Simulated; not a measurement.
# What MP2 and CCSD(T) cost for C2H4Ga2

C2H4Ga2 has 8 atoms, and is taken here as neutral and with spin multiplicity 1. A run at the CCSD(T)/def2-SVP level (112 basis functions) finished in 9.3 s, on 2 threads of an Intel Xeon 6975P-C (Granite Rapids). Every run below took under ten seconds.

Neighbour distances include: Ga–Ga 2.72 Å, Ga–C 2.13 to 2.25 Å, C–C 1.37 Å, Ga–H 1.64 Å. Single points, computed with an electronic-structure code. Hardware for each run: 2 threads of an Intel Xeon 6975P-C (Granite Rapids).

| Method | Basis | Energy (hartree) | Correlation energy (hartree) | Wall time | Notes |
| --- | --- | --- | --- | --- | --- |
| MP2 | def2-TZVPP (214 functions) | −3925.27511 | −0.76437 | 9.6 s | 20 frozen orbitals |
| CCSD(T) | def2-SVP (112 functions) | −3924.65304 | −0.72747 | 9.3 s | 20 frozen orbitals |

No ratio is drawn from the two times, since the runs differ in settings.

The CCSD(T)/def2-SVP run was launched with `dft run input.yaml --threads 2 --pin off --max-ram 4350MiB --events-out events.jsonl --progress --plain --runs-dir runs`.

Each time is the wall time of a single run on a host shared with other jobs, which makes it rough. The times of the program are those of a development build of December 2026. Unless noted, its times include a search for a lower state from other starts. The results hold for the settings shown, and need not be converged.
